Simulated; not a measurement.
# The cost of calculations on Ga47AlO72

The system is a supercell of composition Ga47AlO72. A run at the HSE06 level (120 atoms, 1×1×1 shifted k mesh) took 53 s, on one NVIDIA GB200 GPU and 8 threads of an Arm Neoverse V2. Every run below took under five minutes.

Cell: 120 atoms, edges of 12.277, 9.142 and 11.621 Å, angles of 90°, 103.7° and 90°, 10.56 Å³ per atom. Single points with forces, populations and analysis of states, run with an electronic-structure code. Settings: a 1×1×1 shifted k mesh; no spin polarisation; symmetry off. Each run used one NVIDIA GB200 GPU and 8 threads of an Arm Neoverse V2.
- r²SCAN (plane waves to 500 eV with PAW): 5.8 s; gap 3.90 eV, largest force 0.124 eV/Å
- HSE06 (plane waves to 420 eV with PAW): 53 s; gap 5.06 eV, largest force 0.180 eV/Å

No cost ratio is given, since the runs differ in settings.

Starting cell: 120 atoms, edges of 12.277, 9.142 and 11.621 Å, angles of 90°, 103.7° and 90°, 10.56 Å³ per atom. Its atoms' positions may differ from those above. Relaxation of the atoms, run with an electronic-structure code. Further output: populations and analysis of states. Settings: plane waves to 420 eV with PAW; a 1×1×1 shifted k mesh; no spin polarisation; symmetry off. HSE06 took 76 s on one NVIDIA GB200 GPU and 8 threads of an Arm Neoverse V2. Result: gap 5.09 eV.

The HSE06 (single point) run was launched with `dft run in.yaml --threads 8 --pin off --max-ram 118750MiB --runs-dir r --events-out ev --progress --plain --backend cuda --devices 0, --max-vram 170GiB`.

Times are wall-clock times, each measured once on a host shared with other jobs, which makes it rough. Other jobs may have used the GPU too. The program was a development build of December 2026, and later builds may differ in speed. Gaps lie between the cell's highest filled and lowest empty level on the k mesh. Results belong to these settings; their convergence is not shown here.
